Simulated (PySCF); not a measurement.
# The cost of calculations on C8H9FO

C8H9FO (SMILES C#CC(C)C1(F)C=COC1) has 19 atoms, and is taken here as neutral and with spin multiplicity 1. An NMR calculation at the PBE0/pcSseg-1 level (215 basis functions) needed 96 s in PySCF, on 1 thread of an Intel Xeon at 2.5 GHz. Every run below took under five minutes.

Neighbour distances: C–F 1.40 Å, C–O 1.34 to 1.43 Å, C–C 1.21 to 1.54 Å, C–H 1.07 to 1.10 Å. NMR calculations, run with PySCF 2.14.0 (with in-house routines). Settings: pcSseg-1 (215 functions); density fitting. Hardware for each run: 1 thread of an Intel Xeon at 2.5 GHz.

| Method | Mean C shielding (ppm) | Mean H shielding (ppm) | HOMO–LUMO gap (eV) | Wall time | Notes |
| --- | --- | --- | --- | --- | --- |
| PBE0 | 100.5 | 28.03 | 6.95 | 96 s | also field gradients |
| mPW1PW91 | 99.7 | 28.09 | 6.97 | 1.9 min |  |

No cost ratio is given, since the runs differ in settings.

Each time is the wall time of a single run on a shared host, where other jobs can slow it. The results hold for the settings shown, and need not be converged.
